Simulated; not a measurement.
# CH3BS at 6 levels of theory: results, times and hardware

CH3BS (SMILES B=CS) has 6 atoms, and is taken here as neutral and with spin multiplicity 1. A run at the CCSD(T)/def2-TZVPP level (146 basis functions) finished in 9.0 s, on 2 threads of an Arm Neoverse V1. Every run below took under ten seconds.

Neighbour distances include: C–S 1.76 Å, B–C 1.38 Å, S–H 1.34 Å, C–H 1.09 Å. Single points, computed with an electronic-structure code. Settings: def2-TZVPP (146 functions). Each run used 2 threads of an Arm Neoverse V1.
- PBE-D4: 1.1 s; energy −462.63809 hartree
- r²SCAN-D4: 2.4 s; energy −462.83244 hartree
- B3LYP-D4: 1.4 s; energy −462.93715 hartree
- PBE0-D4: 1.4 s; energy −462.67927 hartree, HOMO–LUMO gap 3.86 eV
- ωB97M-V: 4.6 s; energy −462.84701 hartree
- CCSD(T) (7 frozen orbitals): 9.0 s; energy −462.26989 hartree, correlation energy −0.48610 hartree

At the same numerical settings on the same kind of machine, r²SCAN-D4 took about 2.1 times as long as PBE-D4, ωB97M-V about 4.0 times and CCSD(T) about 7.8 times.

The CCSD(T) run was launched with `dft run in.yaml --threads 2 --pin off --events-out ev --progress --plain --max-ram 4352MiB`.

Times are wall-clock times, each measured once on a shared host, where other jobs can slow it. The times of the program are those of a development build of December 2026. Unless noted, its times include a search for a lower state from other starts. Results belong to these settings; their convergence is not shown here.
